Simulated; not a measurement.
C2H5Si at 5 levels of theory: results, times and hardware

C2H5Si (SMILES C=[SiH][CH2+]) has 8 atoms, and is taken here with a charge of +1 and with spin multiplicity 1. A run at the CCSD(T)/def2-TZVPP level (174 basis functions) finished in 90 s, on 2 threads of an Intel Xeon Platinum 8259CL (Cascade Lake). Every run below took under five minutes.

Neighbour distances: Si–C 1.73 to 1.74 Å, Si–H 1.44 Å, C–H 1.10 to 1.12 Å. The geometry need not be a minimum. Single points with forces, computed with an electronic-structure code. Settings: def2-TZVPP (174 functions). Each one ran with 2 threads of an Intel Xeon Platinum 8259CL (Cascade Lake).

Method     Energy (hartree)  Correlation energy (hartree)  HOMO–LUMO gap (eV)  Wall time  Notes
PBE-D4     −368.09079        –                             –                   2.1 s
r²SCAN-D4  −368.26838        –                             –                   3.2 s
PBE0-D4    −368.12028        –                             3.30                2.9 s
ωB97M-V    −368.26929        –                             –                   7.0 s
CCSD(T)    −367.72465        −0.49614                      –                   90 s       7 frozen orbitals

On like hardware and at like settings, r²SCAN-D4 took about 1.5 times as long as PBE-D4, ωB97M-V about 3.3 times and CCSD(T) about 42 times.

The CCSD(T) run was launched with:
    dft run in.yaml --threads 2 --pin off --events-out ev --progress --plain --max-ram 3481MiB

Each time is the wall time of a single run on a shared host, where other jobs can slow it. The times of the program are those of a development build of December 2026. Unless noted, its times include a search for a lower state from other starts. The results hold for the settings shown, and need not be converged.
